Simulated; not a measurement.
# The cost of calculations on CH6AlClSi2

CH6AlClSi2 (SMILES [Cl][Al]1[CH2][SiH2][SiH2]1) has 11 atoms, and is taken here as neutral and with spin multiplicity 1. A run at the r²SCAN-D4/def2-SVP level (116 basis functions) took 2.5 s, on 2 threads of an Arm Neoverse V1. Every run below took under ten seconds.

Neighbour distances include: Al–Cl 2.04 Å, Si–Si 2.35 Å, Al–Si 2.43 Å, Si–C 1.92 Å. Single points, computed with an electronic-structure code. Each run used 2 threads of an Arm Neoverse V1.

| Method | Basis | Energy (hartree) | Wall time | Notes |
| --- | --- | --- | --- | --- |
| r²SCAN-D4 | def2-SVP (116 functions) | −1322.82929 | 2.5 s | no search from other starts |
| HF | STO-3G (47 functions) | −1305.80866 | 0.24 s |  |

No ratio is drawn from the two times, since the runs differ in settings.

The r²SCAN-D4/def2-SVP run was launched with `dft run input.yaml --threads 2 --pin off --max-ram 4350MiB --events-out events.jsonl --progress --plain --runs-dir runs`.

Each time is the wall time of a single run on a shared host, where other jobs can slow it. The program was a development build of December 2026, and later builds may differ in speed. Unless noted, its times include a search for a lower state from other starts. Results belong to these settings; their convergence is not shown here.
